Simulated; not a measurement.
# How long does CCSD(T) take for HfSi?

HfSi has 2 atoms, and is taken here with a charge of +1 and with spin multiplicity 4, which need not be its ground state. A run at the CCSD(T)/def2-TZVPP level (98 basis functions) took 54 s, on one NVIDIA H100 GPU and 2 threads of an AMD EPYC 7R13 (Zen 3).

Neighbour distances: Hf–Si 2.40 Å. Single points, run with an electronic-structure code. Settings: core potential.

| Method | Basis | Energy (hartree) | Correlation energy (hartree) | Wall time | Hardware | Notes |
| --- | --- | --- | --- | --- | --- | --- |
| PBE | def2-TZVPP (98 functions) | −336.95810 | – | 20 s | 1 × NVIDIA H100 + 2 threads, AMD EPYC 7R13 (Zen 3) | unrestricted |
| r²SCAN | def2-TZVPP (98 functions) | −337.06646 | – | 27 s | 1 × NVIDIA H100 + 2 threads, AMD EPYC 7R13 (Zen 3) | unrestricted |
| HF | def2-TZVPP (98 functions) | −336.04455 | – | 22 s | 1 thread, AMD EPYC 7R13 (Zen 3) | unrestricted |
| B3LYP | def2-TZVPP (98 functions) | −337.11620 | – | 22 s | 1 × NVIDIA H100 + 2 threads, AMD EPYC 7R13 (Zen 3) | unrestricted |
| PBE0 | def2-TZVPP (98 functions) | −336.94493 | – | 18 s | 1 × NVIDIA H100 + 2 threads, AMD EPYC 7R13 (Zen 3) | unrestricted |
| ωB97M-V | def2-TZVPP (98 functions) | −336.98279 | – | 21 s | 1 × NVIDIA H100 + 2 threads, AMD EPYC 7R13 (Zen 3) | unrestricted |
| B2PLYP | def2-TZVPP (98 functions) | −336.79158 | – | 25 s | 1 × NVIDIA H100 + 2 threads, AMD EPYC 7R13 (Zen 3) | 9 frozen orbitals; unrestricted |
| RPA@PBE | def2-TZVPP (98 functions) | −336.31116 | −0.30085 | 25 s | 1 × NVIDIA H100 + 2 threads, AMD EPYC 7R13 (Zen 3) | 9 frozen orbitals; unrestricted |
| CCSD(T) | def2-TZVPP (98 functions) | −336.20477 | −0.17615 | 54 s | 1 × NVIDIA H100 + 2 threads, AMD EPYC 7R13 (Zen 3) | 9 frozen orbitals; restricted open-shell |
| CCSDT(Q) | def2-SVP (50 functions) | −336.06696 | −0.15472 | 49 s | 1 thread, AMD EPYC 7R13 (Zen 3) | 9 frozen orbitals; restricted open-shell |
| CCSDTQ | def2-SVP (50 functions) | −336.06714 | −0.15491 | 1.7 min | 1 × NVIDIA H100 + 2 threads, AMD EPYC 7R13 (Zen 3) | 9 frozen orbitals; restricted open-shell |

No ratio to PBE/def2-TZVPP is drawn for the higher levels, because of different hardware or settings or searches for a lower state. ⟨S²⟩ of the unrestricted determinant reaches 4.51, against 3.75 for a pure spin state. The T1 diagnostic reaches 0.067, so coupled cluster is less dependable here than usual. A busy host probably lengthened several of these runs.

Another geometry was used too. Neighbour distances: Hf–Si 2.52 Å. Single points, computed with an electronic-structure code. Settings: core potential.

| Method | Basis | Energy (hartree) | Wall time | Hardware | Notes |
| --- | --- | --- | --- | --- | --- |
| PBE | def2-QZVPP (151 functions) | −336.97435 | 9.0 s | 1 × NVIDIA H100 + 2 threads, AMD EPYC 7R13 (Zen 3) | unrestricted |
| SC-NEVPT2(3,5) | def2-SVP (50 functions) | −336.03920 | 17 s | 1 thread, Arm Neoverse V2 | frozen core; restricted open-shell; also forces |

No cost ratio is given, since the runs differ in hardware and settings.

Another geometry was used too. Neighbour distances: Hf–Si 2.51 Å. Single points, computed with an electronic-structure code. Settings: def2-SVP (50 functions); unrestricted; core potential. Each one ran with 1 thread of an Arm Neoverse V2.

| Method | Energy (hartree) | Correlation energy (hartree) | Wall time | Notes |
| --- | --- | --- | --- | --- |
| PBE | −336.85413 | – | 18 s |  |
| MP2 | −336.02220 | −0.08809 | 5.5 s | 9 frozen orbitals; also forces |

No cost ratio is given, since the runs differ in settings. ⟨S²⟩ of the unrestricted determinant reaches 4.60, against 3.75 for a pure spin state.

The CCSD(T)/def2-TZVPP run was launched with `dft run in.yaml --threads 2 --pin off --events-out ev --progress --plain --max-ram 24576MiB --backend cuda --devices 0, --max-vram 18GiB`.

Each time is the wall time of a single run on a shared host, where other jobs can slow it. Other jobs may have used the GPU too. The times of the program are those of a development build of December 2026. Unless noted, its times include a search for a lower state from other starts. The results hold for the settings shown, and need not be converged.
